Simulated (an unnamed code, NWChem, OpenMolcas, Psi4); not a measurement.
# Timings for SnH3OF: PBE, CCSD(T) and more

SnH3OF (SMILES [OH][SnH2][F]) has 6 atoms, and is taken here as neutral and with spin multiplicity 1. A run at the CCSD(T)/def2-QZVPP level (286 basis functions) needed 10 s in the unnamed code, on one NVIDIA H100 GPU and 2 threads of an AMD EPYC 7R13 (Zen 3).

Neighbour distances: Sn–F 1.92 Å, Sn–O 1.95 Å, Sn–H 1.69 to 1.70 Å, O–H 0.96 Å. Single points, computed with the unnamed code. Settings: core potential.

| Method | Basis | Energy (hartree) | Correlation energy (hartree) | HOMO–LUMO gap (eV) | Dipole (D) | Wall time | Hardware | Notes |
| --- | --- | --- | --- | --- | --- | --- | --- | --- |
| LDA | def2-TZVPP (154 functions) | −389.75221 | – | 5.64 | – | 0.75 s | 2 threads, AMD EPYC 7R13 (Zen 3) |  |
| revPBE-D4 | def2-TZVPP (154 functions) | −391.28130 | – | 5.71 | – | 1.1 s | 2 threads, AMD EPYC 7R13 (Zen 3) |  |
| B97M-V | def2-TZVPP (154 functions) | −391.23275 | – | 6.40 | – | 4.1 s | 2 threads, AMD EPYC 7R13 (Zen 3) |  |
| r²SCAN-D4 | def2-TZVPP (154 functions) | −391.29055 | – | 6.43 | 2.31 | 2.4 s | 2 threads, AMD EPYC 7R13 (Zen 3) | also forces |
| HSE06-D4 | def2-TZVPP (154 functions) | −391.10602 | – | 7.54 | – | 1.5 s | 2 threads, AMD EPYC 7R13 (Zen 3) |  |
| LC-ωPBE | def2-TZVPP (154 functions) | −391.23115 | – | 13.31 | – | 1.6 s | 2 threads, AMD EPYC 7R13 (Zen 3) |  |
| PBE0-D4 | def2-TZVPP (154 functions) | −391.11553 | – | 8.32 | – | 1.6 s | 2 threads, AMD EPYC 7R13 (Zen 3) |  |
| B2PLYP | def2-TZVPP (154 functions) | −390.97665 | – | – | – | 3.0 s | 2 threads, AMD EPYC 7R13 (Zen 3) | 6 frozen orbitals |
| RPA@PBE | def2-TZVPP (154 functions) | −390.69198 | −1.23065 | – | – | 3.0 s | 2 threads, AMD EPYC 7R13 (Zen 3) | 6 frozen orbitals |
| CCSD(T) | def2-TZVPP (154 functions) | −390.36964 | −0.85476 | – | – | 4.6 s | 1 × NVIDIA H100 + 2 threads, AMD EPYC 7R13 (Zen 3) | 6 frozen orbitals |
| CCSD(T) | def2-QZVPP (286 functions) | −390.61690 | −1.09014 | – | – | 10 s | 1 × NVIDIA H100 + 2 threads, AMD EPYC 7R13 (Zen 3) | 6 frozen orbitals |

On like hardware and at like settings, PBE0-D4/def2-TZVPP took about 1.4 times as long as revPBE-D4/def2-TZVPP, B2PLYP/def2-TZVPP about 2.6 times and RPA@PBE/def2-TZVPP about 2.6 times. No ratio to revPBE-D4/def2-TZVPP is drawn for r²SCAN-D4/def2-TZVPP, CCSD(T)/def2-TZVPP or CCSD(T)/def2-QZVPP, since the runs differ in hardware or settings.

Neighbour distances: Sn–F 1.92 Å, Sn–O 1.95 Å, Sn–H 1.69 to 1.70 Å, O–H 0.96 Å. Single points, computed with Psi4 1.11. Settings: def2-SVPD (102 functions); core potential.

| Method | Energy (hartree) | Correlation energy (hartree) | HOMO–LUMO gap (eV) | Dipole (D) | Hardware | Notes |
| --- | --- | --- | --- | --- | --- | --- |
| PBE | −390.88742 | – | 5.75 | 2.36 | 1 thread, Intel Xeon Platinum 8581C (Emerald Rapids) |  |
| r²SCAN | −391.06619 | – | 6.50 | 2.43 | 1 thread, Intel Xeon Platinum 8581C (Emerald Rapids) |  |
| HF | −389.29115 | – | 14.65 | 2.75 | 1 thread, AMD EPYC 7R43 (Zen 3) |  |
| HSE06 | −390.90955 | – | 7.57 | 2.51 | 1 thread, Intel Xeon Platinum 8488C (Sapphire Rapids) | also forces |
| DSD-PBEP86 | −390.32667 | – | – | – | 1 thread, AMD EPYC 7R43 (Zen 3) | 6 frozen orbitals; density fitting for correlation |
| MP2 | −389.82137 | −0.53022 | – | – | 1 thread, AMD EPYC 7R43 (Zen 3) | 6 frozen orbitals |
| MP3 | −389.82623 | −0.53509 | – | – | 1 thread, AMD EPYC 7R43 (Zen 3) | 6 frozen orbitals |
| CCSD | −389.83963 | −0.54848 | – | – | 1 thread, AMD EPYC 7R43 (Zen 3) | 6 frozen orbitals |

MP2 gives 97 % of the correlation energy of CCSD.

The geometry is the same as just above. Single points, run with OpenMolcas 26.06. Settings: def2-SVPD (102 functions); core potential. Each run used 1 thread of an Arm Neoverse V1.

| Method | Energy (hartree) | Correlation energy (hartree) | HOMO–LUMO gap (eV) | Dipole (D) | Notes |
| --- | --- | --- | --- | --- | --- |
| PBE | −390.88743 | – | 5.75 | 2.36 | also forces |
| r²SCAN | −391.06599 | – | 6.50 | 2.43 | also forces |
| HF | −389.29115 | – | 14.65 | 2.75 | also forces |
| PBE0 | −390.89463 | – | 8.37 | 2.51 | also forces |
| B2PLYP | −390.66449 | – | – | – | 6 frozen orbitals |
| MP2 | −389.82137 | −0.53022 | – | – | 6 frozen orbitals |
| CCSD(T) | −389.85389 | −0.56274 | – | – | 6 frozen orbitals; Cholesky decomposition |

The geometry is the same as just above. Single points, computed with NWChem 7.3.0. Settings: def2-SVPD (102 functions); core potential. Hardware for each run: 1 thread of an AMD EPYC 9R45 (Zen 5).

| Method | Energy (hartree) | Correlation energy (hartree) | HOMO–LUMO gap (eV) | Dipole (D) | Notes |
| --- | --- | --- | --- | --- | --- |
| PBE | −390.88742 | – | 5.75 | 2.36 | also forces |
| HF | −389.29115 | – | – | 2.75 | also forces |
| PBE0 | −390.89463 | – | 8.37 | 2.51 | also forces |
| MP2 | −389.82137 | −0.53022 | – | – | 6 frozen orbitals; also forces |
| CCSD(T) | −389.85389 | −0.56274 | – | – | 6 frozen orbitals |

At the same numerical settings on the same kind of machine, PBE0 took about as long as PBE. No ratio to PBE is drawn for MP2 or CCSD(T), since the runs differ in settings. MP2 gives 94 % of the correlation energy of CCSD(T).

The CCSD(T)/def2-QZVPP run was launched with `dft run in.yaml --threads 2 --pin off --events-out ev --progress --plain --max-ram 32768MiB --backend cuda --devices 0, --max-vram 18GiB`.

Each time is the wall time of a single run on a host shared with other jobs, which makes it rough. Other jobs may have used the GPU too. The unnamed code was a development build of December 2026, and later builds may differ in speed. Unless noted, its times include a search for a lower state from other starts. Results belong to these settings; their convergence is not shown here.
